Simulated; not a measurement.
# What r²SCAN and CCSD(T) cost for C2HBSi

C2HBSi (SMILES [Si][C]1B[C]1) has 5 atoms, and is taken here as neutral and with spin multiplicity 3, which need not be its ground state. A run at the CCSD(T)/def2-TZVPP level (149 basis functions) finished in 2.5 min, on 1 thread of an Intel Xeon at 2.5 GHz (Skylake/Cascade Lake). Every run below took under five minutes.

Neighbour distances: Si–C 1.80 Å, C–C 1.37 Å, B–C 1.45 to 1.60 Å, B–H 1.15 Å. Single points, run with an electronic-structure code. Settings: unrestricted. Each run used 1 thread of an Intel Xeon at 2.5 GHz (Skylake/Cascade Lake).

| Method | Basis | Energy (hartree) | Wall time | Notes |
| --- | --- | --- | --- | --- |
| r²SCAN-D4 | def2-SVP (65 functions) | −390.69994 | 5.1 s | no search from other starts |
| HF | STO-3G (25 functions) | −385.15469 | 1.4 s |  |

No cost ratio is given, since the runs differ in settings.

Another geometry was used too. Neighbour distances: Si–C 1.79 Å, C–C 1.34 Å, B–C 1.44 to 1.61 Å, B–H 1.19 Å. Single point, run with an electronic-structure code. Settings: def2-TZVPP (149 functions); unrestricted. CCSD(T) (8 frozen orbitals) took 2.5 min on 1 thread of an Intel Xeon at 2.5 GHz (Skylake/Cascade Lake). Result: energy −390.30888 hartree, correlation energy −0.50234 hartree.

The CCSD(T)/def2-TZVPP run was launched with `dft run input.yaml --threads 1 --pin off --max-ram 2610MiB --events-out events.jsonl --progress --plain --runs-dir runs`.

Times are wall-clock times, each measured once on a host shared with other jobs, which makes it rough. The program was a development build of December 2026, and later builds may differ in speed. Unless noted, its times include a search for a lower state from other starts. The results hold for the settings shown, and need not be converged.
